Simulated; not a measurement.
CHB: results and run times by method

CHB has 3 atoms, and is taken here as neutral and with spin multiplicity 5, which need not be its ground state. A run at the CCSDT(Q)/cc-pVTZ level (74 basis functions) finished in 5.5 s, on one NVIDIA H100 GPU and 2 threads of an AMD EPYC 7R13 (Zen 3). Every run below took under a minute.

Neighbour distances: B–C 1.35 Å, C–H 1.07 Å. The geometry need not be a minimum. Single points, run with an electronic-structure code.

Method         Basis                       Energy (hartree)  Correlation energy (hartree)  Wall time  Hardware                                            Notes
PBE            cc-pVTZ (74 functions)      −63.10603         –                             0.97 s     1 thread, AMD EPYC 7R13 (Zen 3)                     unrestricted
revPBE         cc-pVTZ (74 functions)      −63.19066         –                             0.83 s     1 thread, AMD EPYC 7R13 (Zen 3)                     unrestricted
r²SCAN         cc-pVTZ (74 functions)      −63.17376         –                             1.7 s      1 thread, AMD EPYC 7R13 (Zen 3)                     unrestricted
HF             cc-pVTZ (74 functions)      −62.87239         –                             0.31 s     1 thread, AMD EPYC 7R13 (Zen 3)                     unrestricted
B3LYP          cc-pVTZ (74 functions)      −63.20629         –                             0.80 s     1 thread, AMD EPYC 7R13 (Zen 3)                     unrestricted
PBE0           cc-pVTZ (74 functions)      −63.12293         –                             0.94 s     1 thread, AMD EPYC 7R13 (Zen 3)                     unrestricted
ωB97M-V        cc-pVTZ (74 functions)      −63.16939         –                             2.1 s      1 thread, AMD EPYC 7R13 (Zen 3)                     unrestricted
B2PLYP         cc-pVTZ (74 functions)      −63.13776         –                             0.85 s     1 thread, AMD EPYC 7R13 (Zen 3)                     2 frozen orbitals; unrestricted
RPA@PBE        cc-pVTZ (74 functions)      −63.17014         −0.30927                      1.2 s      1 thread, AMD EPYC 7R13 (Zen 3)                     2 frozen orbitals; unrestricted
MRCISD+Q(6,7)  6-31G* (32 functions)       −62.98282         –                             1.5 s      1 thread, Arm Neoverse V1                           frozen core; restricted open-shell
CCSD(T)        cc-pVTZ (74 functions)      −63.04464         −0.17225                      2.0 s      1 thread, AMD EPYC 7R13 (Zen 3)                     2 frozen orbitals; unrestricted
CCSD(T)        def2-QZVPP (144 functions)  −63.05979         −0.18180                      5.5 s      4 threads, Arm Neoverse V2                          2 frozen orbitals; unrestricted
CCSDT(Q)       cc-pVTZ (74 functions)      −63.04556         −0.17317                      5.5 s      1 × NVIDIA H100 + 2 threads, AMD EPYC 7R13 (Zen 3)  2 frozen orbitals; unrestricted
CCSDTQ         6-31G (20 functions)        −62.91260         −0.08048                      16 s       1 thread, Arm Neoverse V1                           2 frozen orbitals; unrestricted
full CI        6-31G (20 functions)        −62.91255         –                             7.0 s      1 × NVIDIA H100 + 1 thread, AMD EPYC 7R13 (Zen 3)   2 frozen orbitals; restricted open-shell

No ratio to PBE/cc-pVTZ is drawn for the higher levels, because of different hardware or settings or searches for a lower state. CCSDT(Q)/cc-pVTZ lies 0.92 millihartree below CCSD(T)/cc-pVTZ.

The CCSDT(Q)/cc-pVTZ run was launched with:
    dft run in.yaml --threads 2 --pin off --events-out ev --progress --plain --max-ram 16896MiB --backend cuda --devices 0, --max-vram 18GiB

Each time is the wall time of a single run on a shared host, where other jobs can slow it. Other jobs may have used the GPU too. The times of the program are those of a development build of December 2026. Unless noted, its times include a search for a lower state from other starts. Results belong to these settings; their convergence is not shown here.
